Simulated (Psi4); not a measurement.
# BPH3F at 6 levels of theory: results, times and hardware

BPH3F (SMILES FBP) has 6 atoms, and is taken here as neutral and with spin multiplicity 3, which need not be its ground state. A run at the DSD-PBEP86/def2-SVPD level (91 basis functions) needed 39 s in Psi4, on 1 thread of an Intel Xeon Platinum 8259CL (Cascade Lake). Every run below took under five minutes.

Neighbour distances: B–P 1.89 Å, B–F 1.32 Å, P–H 1.38 Å, B–H 1.17 Å. Single points, computed with Psi4 1.11. Settings: unrestricted.
- PBE (def2-SVPD, 91 functions; also forces): 29 s on 1 thread of an Intel Xeon Platinum 8488C (Sapphire Rapids); energy −467.23630 hartree, dipole 2.73 D
- r²SCAN (def2-SVPD, 91 functions; also forces): 49 s on 1 thread of an Intel Xeon Platinum 8488C (Sapphire Rapids); energy −467.44869 hartree, dipole 3.10 D
- HF (3-21G, 37 functions): 2.9 s on 1 thread of an Intel Xeon Platinum 8259CL (Cascade Lake); energy −464.03725 hartree, dipole 5.34 D
- B3LYP (6-31G*, 55 functions; Cartesian functions; also forces): 26 s on 1 thread of an Intel Xeon Platinum 8488C (Sapphire Rapids); energy −467.71386 hartree, dipole 2.93 D
- HSE06 (def2-SVPD, 91 functions; also forces): 1.9 min on 1 thread of an Intel Xeon Platinum 8259CL (Cascade Lake); energy −467.29723 hartree, dipole 3.36 D
- DSD-PBEP86 (def2-SVPD, 91 functions; 7 frozen orbitals; density fitting for correlation): 39 s on 1 thread of an Intel Xeon Platinum 8259CL (Cascade Lake); energy −466.99106 hartree

No ratio to PBE/def2-SVPD is drawn for the higher levels, since the runs differ in hardware or settings.

The DSD-PBEP86/def2-SVPD run was launched with `python run.py`.

Each time is the wall time of a single run on a shared host, where other jobs can slow it. The results hold for the settings shown, and need not be converged.
